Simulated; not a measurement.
How long does CCSD(T) take for TiSi9H13OCl3?

TiSi9H13OCl3 has 27 atoms, and is taken here as neutral and with spin multiplicity 1. A run at the CCSD(T)/def2-SVP level (260 basis functions) took 10 s, on one NVIDIA H100 GPU and 11 threads of an AMD EPYC 7R13 (Zen 3). Every run below took under a minute.

Neighbour distances include: Ti–Cl 2.18 to 2.19 Å, Ti–Si 3.20 Å, Ti–O 1.73 Å, Si–Si 2.35 to 2.38 Å. Single points, computed with an electronic-structure code. Hardware for each run: one NVIDIA H100 GPU and 11 threads of an AMD EPYC 7R13 (Zen 3).

Method     Basis                     Energy (hartree)  Dipole (D)  Wall time  Notes
LDA        def2-TZVPP                −4901.63439       3.11        3.9 s      also forces
PBE-D4     def2-TZVPP                −4916.95985       2.97        4.0 s      also forces
B97M-V     def2-TZVPP                −4917.87271       2.73        6.6 s      also forces
r²SCAN-D4  def2-TZVPP                −4918.74641       2.97        4.6 s      also forces
B3LYP-D4   def2-TZVPP                −4919.41147       2.85        5.2 s      also forces
PBE0-D4    def2-TZVPP                −4917.32292       2.89        6.2 s      also forces
ωB97M-V    def2-TZVPP                −4918.72694       2.77        7.6 s      also forces
PBE-QIDH   def2-TZVPP                −4916.12432       –           6.5 s
MP2        def2-TZVPP                −4912.55700       –           4.5 s
CCSD(T)    def2-SVP (260 functions)  −4910.63561       –           10 s

No ratio to PBE-D4/def2-TZVPP is drawn for the higher levels, because of different settings or a GPU on a shared host.

Each time is the wall time of a single run on a host shared with other jobs, which makes it rough. Other jobs may have used the GPU too. The times of the program are those of a development build of December 2026. Unless noted, its times include a search for a lower state from other starts. The results hold for the settings shown, and need not be converged.
